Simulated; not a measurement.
# The cost of calculations on Ga11AsO18

The system is a supercell of composition Ga11AsO18 with a charge of +1 per cell. A run at the PBE0 level (30 atoms, 1×1×1 shifted k mesh) needed 16 s, on one NVIDIA H100 GPU and 2 threads of an AMD EPYC 7R13 (Zen 3), building on an earlier run.

Cell: 30 atoms, edges of 9.250, 5.877 and 6.416 Å, angles of 103.3°, 103.9° and 90°, 10.96 Å³ per atom. Single points with forces, run with an electronic-structure code. Settings: plane waves to 420 eV with PAW (an earlier set); a 1×1×1 shifted k mesh; spin-polarised; total moment held. Each one ran with one NVIDIA H100 GPU and 2 threads of an AMD EPYC 7R13 (Zen 3).

| Method | Gap (eV) | Largest force (eV/Å) | Net moment (μB) | Wall time | Notes |
| --- | --- | --- | --- | --- | --- |
| PBE | 0.38 | 1.171 | 1.00 | 3.5 s |  |
| PBE0 | 2.30 | 1.295 | 1.00 | 16 s | started from an earlier run |

No ratio is drawn from the two times, since the runs differ in settings. The gap is 1.92 eV wider with PBE0 than with PBE. At one k point in this cell, the results of PBE0 may be off. The forces show that the atoms are well away from equilibrium.

Each time is the wall time of a single run on a host shared with other jobs, which makes it rough. Other jobs may have used the GPU too. The program was a development build of December 2026, and later builds may differ in speed. With spin, its times can include a search for a lower state. Gaps lie between the cell's highest filled and lowest empty level on the k mesh. The 1×1×1 mesh is coarse, and a denser one would cost more. Results belong to these settings; their convergence is not shown here.
